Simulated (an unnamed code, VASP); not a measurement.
# Na32H32: PBEsol and HSE06

The system is a supercell of composition Na32H32. A run at the HSE06 level (64 atoms, 1×1×1 shifted k mesh) took 68 s in the unnamed code, on 8 threads of an Intel Xeon Platinum 8488C (Sapphire Rapids).

Cell: 64 atoms, edges of 9.586 Å, angles of 90°, 13.76 Å³ per atom. Single point with forces, populations, fields on a grid and analysis of states, computed with the unnamed code. Settings: plane waves to 420 eV with PAW; a 1×1×1 shifted k mesh; no spin polarisation; symmetry off. HSE06 took 68 s on 8 threads of an Intel Xeon Platinum 8488C (Sapphire Rapids). Result: largest force 0.026 eV/Å.

At one k point in this cell, the results of HSE06 may be off.

Cell: 64 atoms, edges of 9.586 Å, angles of 90°, 13.76 Å³ per atom. Its atoms' positions may differ from those above. Single point with forces and stress, run with VASP 6.6.1. Settings: plane waves to 400 eV with PAW (H, Na_pv); a 1×1×1 shifted k mesh; no spin polarisation; symmetry off; PBEsol. Result: gap 1.40 eV, pressure 0.4 GPa, largest force 0.026 eV/Å.

The HSE06 run was launched with `dft run in.yaml --threads 8 --pin off --max-ram 13300MiB --runs-dir r --events-out ev --progress --plain`.

Each time is the wall time of a single run on a shared host, where other jobs can slow it. The times of the unnamed code are those of a development build of December 2026. Gaps lie between the cell's highest filled and lowest empty level on the k mesh. Results belong to these settings; their convergence is not shown here.
